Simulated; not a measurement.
How long does r²SCAN take for Ga8SbAs7?

The system is a periodic cell of composition Ga8SbAs7. A run at the r²SCAN level (64 atoms, 1×1×1 shifted k mesh) needed 11 s, on one NVIDIA H100 GPU and 4 threads of an AMD EPYC 7R13 (Zen 3). Every run below took under a minute.

Cell: 64 atoms, edges of 11.434 Å, angles of 90°, 23.36 Å³ per atom. Single point with forces, populations and analysis of states, run with an electronic-structure code. Settings: plane waves to 500 eV with PAW; a 1×1×1 shifted k mesh; no spin polarisation; symmetry off. r²SCAN took 11 s on one NVIDIA H100 GPU and 4 threads of an AMD EPYC 7R13 (Zen 3). Result: gap 1.53 eV, largest force 0.036 eV/Å.

Starting cell: 64 atoms, edges of 11.429 Å, angles of 90°, 23.33 Å³ per atom. Relaxation of the atoms and part of the cell, run with an electronic-structure code. Further output: populations. Settings: plane waves to 420 eV with PAW; a 1×1×1 shifted k mesh; no spin polarisation; symmetry off. PBEsol took 22 s on one NVIDIA H100 GPU and 4 threads of an AMD EPYC 7R13 (Zen 3). Result: relaxed volume 23.36 Å³/atom, gap 1.09 eV.

The r²SCAN run was launched with:
    dft run in.yaml --threads 4 --pin off --max-ram 61750MiB --runs-dir r --events-out ev --progress --plain --backend cuda --devices 0, --max-vram 37GiB

Times are wall-clock times, each measured once on a shared host, where other jobs can slow it. Other jobs may have used the GPU too. The times of the program are those of a development build of December 2026. Gaps are read on the k mesh, which can miss the band edges. The results hold for the settings shown, and need not be converged.
